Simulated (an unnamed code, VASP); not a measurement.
Ga16HO24: results and run times by method

The system is a supercell of composition Ga16HO24. A run at the HSE06 level (41 atoms, 1×1×1 shifted k mesh) needed 4.8 min in the unnamed code, on 8 threads of an Arm Neoverse N1, building on an earlier run.

Cell: 41 atoms, edges of 5.399, 10.798 and 10.798 Å, angles of 55.9°, 9.82 Å³ per atom. Single points with forces, run with the unnamed code. Settings: a 1×1×1 shifted k mesh; spin-polarised; total moment held. Hardware for each run: 8 threads of an Arm Neoverse N1.

Method  Basis                         Gap (eV)  Largest force (eV/Å)  Net moment (μB)  Wall time  Notes
LDA     PAW (an earlier set), 420 eV  0.05      0.350                 1.00             14 s
PBE     PAW (an earlier set), 550 eV  0.06      0.016                 1.00             20 s
r²SCAN  PAW (an earlier set), 500 eV  0.10      0.428                 1.00             29 s
HSE06   PAW (an earlier set), 420 eV  0.52      0.549                 1.00             4.8 min    started from an earlier run; also populations, field gradients and analysis of states

No ratio to PBE is drawn for r²SCAN or HSE06, since the runs differ in settings. The gap is 0.47 eV wider with HSE06 than with LDA. At one k point in this cell, the results of HSE06 may be off.

Cell: 41 atoms, edges of 5.399, 10.798 and 10.798 Å, angles of 55.9°, 9.82 Å³ per atom. Its atoms' positions may differ from those above. Single points with forces, stress and populations, computed with VASP 6.6.1. Settings: plane waves to 520 eV with PAW (Ga_d, H, O); a 1×1×1 k mesh; spin-polarised; total moment held.

Method  Pressure (GPa)  Largest force (eV/Å)  Net moment (μB)  Notes
PBE     6.6             0.107                 1.00
PBE0    −3.0            0.377                 1.00             PRECFOCK = Fast

The HSE06 run was launched with:
    dft run input.yaml --threads 8 --pin off --max-ram 18841MiB --backend cpu --events-out ev --progress --plain --runs-dir out

Times are wall-clock times, each measured once on a host shared with other jobs, which makes it rough. The unnamed code was a development build of December 2026, and later builds may differ in speed. With spin, its times can include a search for a lower state. Gaps lie between the cell's highest filled and lowest empty level on the k mesh. The 1×1×1 mesh is coarse, and a denser one would cost more. Results belong to these settings; their convergence is not shown here.
